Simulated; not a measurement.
# The cost of calculations on TaGa31P32

The system is a supercell of composition TaGa31P32. A run at the HSE06 level (64 atoms, 1×1×1 shifted k mesh) needed 30 s, on one NVIDIA GB200 GPU and 8 threads of an Arm Neoverse V2. Every run below took under a minute.

Cell: 64 atoms, edges of 10.877 Å, angles of 90°, 20.11 Å³ per atom. Single point with forces, populations and analysis of states, computed with an electronic-structure code. Settings: plane waves to 420 eV with PAW; a 1×1×1 shifted k mesh; no spin polarisation; symmetry off. HSE06 took 30 s on one NVIDIA GB200 GPU and 8 threads of an Arm Neoverse V2. Result: gap 0.74 eV, largest force 0.274 eV/Å.

Starting cell: 64 atoms, edges of 10.877 Å, angles of 90°, 20.11 Å³ per atom. Its atoms' positions may differ from those above. Relaxation of the atoms, computed with an electronic-structure code. Further output: populations. Settings: plane waves to 420 eV with PAW; a 1×1×1 shifted k mesh; no spin polarisation; symmetry off. PBEsol took 5.6 s on one NVIDIA GB200 GPU and 8 threads of an Arm Neoverse V2. Result: no gap.

The HSE06 run was launched with `dft run in.yaml --threads 8 --pin off --max-ram 118750MiB --runs-dir r --events-out ev --progress --plain --backend cuda --devices 0, --max-vram 170GiB`.

Each time is the wall time of a single run on a host shared with other jobs, which makes it rough. Other jobs may have used the GPU too. The program was a development build of December 2026, and later builds may differ in speed. Gaps lie between the cell's highest filled and lowest empty level on the k mesh. The 1×1×1 mesh is coarse, and a denser one would cost more. Results belong to these settings; their convergence is not shown here.
